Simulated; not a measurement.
# The cost of calculations on ZnSiH4O2

ZnSiH4O2 (SMILES O[SiH2][O][ZnH]) has 8 atoms, and is taken here as neutral and with spin multiplicity 1. A run at the CCSD(T)/def2-TZVPP level (224 basis functions) finished in 23 s, on 4 threads of an Intel Xeon 6975P-C (Granite Rapids). Every run below took under a minute.

Neighbour distances include: Zn–O 1.78 Å, Si–O 1.61 to 1.66 Å, Zn–H 1.51 Å, Si–H 1.49 Å. Single points, run with an electronic-structure code. Hardware for each run: 4 threads of an Intel Xeon 6975P-C (Granite Rapids).

| Method | Basis | Energy (hartree) | Correlation energy (hartree) | HOMO–LUMO gap (eV) | Dipole (D) | Wall time | Notes |
| --- | --- | --- | --- | --- | --- | --- | --- |
| BLYP-D4 | def2-TZVPP (224 functions) | −2221.99953 | – | 5.52 | – | 0.90 s |  |
| revPBE-D4 | def2-TZVPP (224 functions) | −2221.70797 | – | 5.61 | – | 0.85 s |  |
| B97M-V | def2-TZVPP (224 functions) | −2221.45656 | – | 6.01 | – | 3.0 s |  |
| r²SCAN-D4 | def2-TZVPP (224 functions) | −2221.81994 | – | 6.28 | 1.14 | 1.9 s | also forces |
| CAM-B3LYP-D4 | def2-TZVPP (224 functions) | −2222.01293 | – | 9.96 | – | 1.6 s |  |
| HSE06-D4 | def2-TZVPP (224 functions) | −2221.38243 | – | 7.02 | – | 1.4 s |  |
| PBE0-D4 | def2-TZVPP (224 functions) | −2221.39784 | – | 7.78 | – | 1.4 s |  |
| PBE-QIDH | def2-TZVPP (224 functions) | −2221.04840 | – | – | – | 2.3 s | 16 frozen orbitals |
| MP2 | def2-QZVPP (404 functions) | −2220.24577 | −1.19803 | – | – | 8.5 s | 16 frozen orbitals |
| RPA@PBE | def2-TZVPP (224 functions) | −2220.51299 | −1.60678 | – | – | 2.0 s | 16 frozen orbitals |
| CCSD(T) | def2-TZVPP (224 functions) | −2220.10959 | −1.12134 | – | – | 23 s | 16 frozen orbitals |

On like hardware and at like settings, PBE-QIDH/def2-TZVPP took about 0.78 times as long as B97M-V/def2-TZVPP, RPA@PBE/def2-TZVPP about 0.69 times and CCSD(T)/def2-TZVPP about 7.8 times. A ratio under one can come from fewer iterations or a quieter host. No ratio to B97M-V/def2-TZVPP is drawn for MP2/def2-QZVPP, since the runs differ in settings.

The CCSD(T)/def2-TZVPP run was launched with `dft run in.yaml --threads 4 --pin off --events-out ev --progress --plain --max-ram 10444MiB`.

Times are wall-clock times, each measured once on a shared host, where other jobs can slow it. The times of the program are those of a development build of December 2026. Unless noted, its times include a search for a lower state from other starts. Results belong to these settings; their convergence is not shown here.
